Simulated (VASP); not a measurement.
Timings for CsC: PBE and HSE06

The system is a crystal of composition CsC. A run at the HSE06 level (2 atoms, 4×4×4 k mesh) finished in 14 min in VASP, with 1 MPI rank on an Intel Xeon Platinum 8259CL (Cascade Lake).

Cell: 2 atoms, space group F-43m, edges of 4.398 Å, angles of 60°, 30.08 Å³ per atom. Single points, run with VASP 6.6.1. Settings: plane waves to 520 eV with PAW (C, Cs_sv); no spin polarisation.

Method  k mesh  Gap (eV)  Pressure (GPa)  Wall time  Hardware                                               Notes
PBE     6×6×6   none      4.4             18 s       1 MPI rank, AMD EPYC 7R43 (Zen 3)                      also fields on a grid
HSE06   4×4×4   none      3.8             14 min     1 MPI rank, Intel Xeon Platinum 8259CL (Cascade Lake)

No ratio is drawn from the two times, since the runs differ in hardware and settings. The time of HSE06 includes a first step with PBE, which took 9.7 s.

Each step of the HSE06 run was launched with:
    mpirun -np 1 vasp_std > vasp.out

Times are wall-clock times, each measured once on a shared host, where other jobs can slow it. Results belong to these settings; their convergence is not shown here.
